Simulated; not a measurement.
# W17S37 at 4 levels of theory: results, times and hardware

The system is a supercell of composition W17S37. A run at the HSE06 level (54 atoms, 1×1×1 shifted k mesh) took 3.4 min, on 8 threads of an Arm Neoverse V1, building on an earlier run. Every run below took under five minutes.

Cell: 54 atoms, edges of 9.381, 9.381 and 12.165 Å, angles of 90°, 90° and 120°, 17.17 Å³ per atom. Single points with forces, computed with an electronic-structure code. Settings: a 1×1×1 shifted k mesh; no spin polarisation. Hardware for each run: 8 threads of an Arm Neoverse V1.
- LDA (plane waves to 420 eV with PAW (an earlier set)): 12 s; gap 0.77 eV, largest force 0.449 eV/Å
- PBE (plane waves to 550 eV with PAW (an earlier set)): 20 s; gap 0.78 eV, largest force 0.005 eV/Å
- r²SCAN (plane waves to 500 eV with PAW (an earlier set)): 23 s; gap 0.85 eV, largest force 0.317 eV/Å
- HSE06 (plane waves to 420 eV with PAW (an earlier set); started from an earlier run; also populations and analysis of states): 3.4 min; largest force 0.565 eV/Å

No ratio to PBE is drawn for r²SCAN or HSE06, since the runs differ in settings. At one k point in this cell, the results of HSE06 may be off.

The HSE06 run was launched with `dft run input.yaml --threads 8 --pin off --max-ram 18841MiB --backend cpu --events-out ev --progress --plain --runs-dir out`.

Times are wall-clock times, each measured once on a shared host, where other jobs can slow it. The program was a development build of December 2026, and later builds may differ in speed. Gaps lie between the cell's highest filled and lowest empty level on the k mesh. The 1×1×1 mesh is coarse, and a denser one would cost more. The results hold for the settings shown, and need not be converged.
